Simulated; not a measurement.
The cost of calculations on AlBHCl

AlBHCl has 4 atoms, and is taken here with a charge of +1 and with spin multiplicity 2. A run at the CCSDT(Q)/cc-pVDZ level (55 basis functions) needed 1.7 min, on 1 thread of an Arm Neoverse N1.

Neighbour distances: B–Cl 1.78 Å, Al–B 2.21 Å, B–H 1.20 Å. Single points, run with an electronic-structure code. Settings: cc-pVDZ (55 functions). Hardware for each run: 1 thread of an Arm Neoverse N1.

Method          Energy (hartree)  Correlation energy (hartree)  Wall time  Notes
PBE             −727.40450        –                             6.0 s      unrestricted
r²SCAN          −727.69226        –                             17 s       unrestricted
HF              −726.41644        –                             1.4 s      unrestricted
B3LYP           −727.80937        –                             7.5 s      unrestricted
PBE0            −727.46978        –                             8.5 s      unrestricted
ωB97M-V         −727.72245        –                             18 s       unrestricted
B2PLYP          −727.47808        –                             4.4 s      11 frozen orbitals; unrestricted
MP2             −726.65144        −0.23500                      0.81 s     11 frozen orbitals; unrestricted; no search from other starts
RPA@PBE         −726.82784        −0.43750                      8.0 s      11 frozen orbitals; unrestricted
SC-NEVPT2(9,9)  −726.65101        –                             19 s       frozen core; restricted open-shell
CCSD(T)         −726.69461        −0.27817                      8.5 s      11 frozen orbitals; unrestricted
CCSDT(Q)        −726.69651        −0.28007                      1.7 min    11 frozen orbitals; unrestricted

No ratio to PBE is drawn for the higher levels, because of different settings or searches for a lower state. CCSDT(Q) lies 1.90 millihartree below CCSD(T).

The CCSDT(Q) run was launched with:
    dft run in.yaml --threads 1 --pin off --events-out ev --progress --plain --max-ram 2393MiB

Each time is the wall time of a single run on a shared host, where other jobs can slow it. The program was a development build of December 2026, and later builds may differ in speed. Unless noted, its times include a search for a lower state from other starts. The results hold for the settings shown, and need not be converged.
